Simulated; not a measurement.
# C6H6OS: results and run times by method

C6H6OS (SMILES c1cc2c(s1)COC2) has 14 atoms, and is taken here as neutral and with spin multiplicity 1. A run at the r²SCAN-D4/def2-SVP level (146 basis functions) took 2.5 s, on 4 threads of an Arm Neoverse V1.

Neighbour distances: C–S 1.71 to 1.73 Å, C–O 1.43 Å, C–C 1.36 to 1.49 Å, C–H 1.07 to 1.10 Å. Single points, computed with an electronic-structure code. Each one ran with 4 threads of an Arm Neoverse V1.

| Method | Basis | Energy (hartree) | Wall time | Notes |
| --- | --- | --- | --- | --- |
| r²SCAN-D4 | def2-SVP (146 functions) | −705.07891 | 2.5 s | no search from other starts |
| HF | STO-3G (50 functions) | −694.92916 | 0.24 s |  |

No cost ratio is given, since the runs differ in settings.

The r²SCAN-D4/def2-SVP run was launched with `dft run input.yaml --threads 4 --pin off --max-ram 7830MiB --events-out events.jsonl --progress --plain --runs-dir runs`.

Each time is the wall time of a single run on a host shared with other jobs, which makes it rough. The program was a development build of December 2026, and later builds may differ in speed. Unless noted, its times include a search for a lower state from other starts. The results hold for the settings shown, and need not be converged.
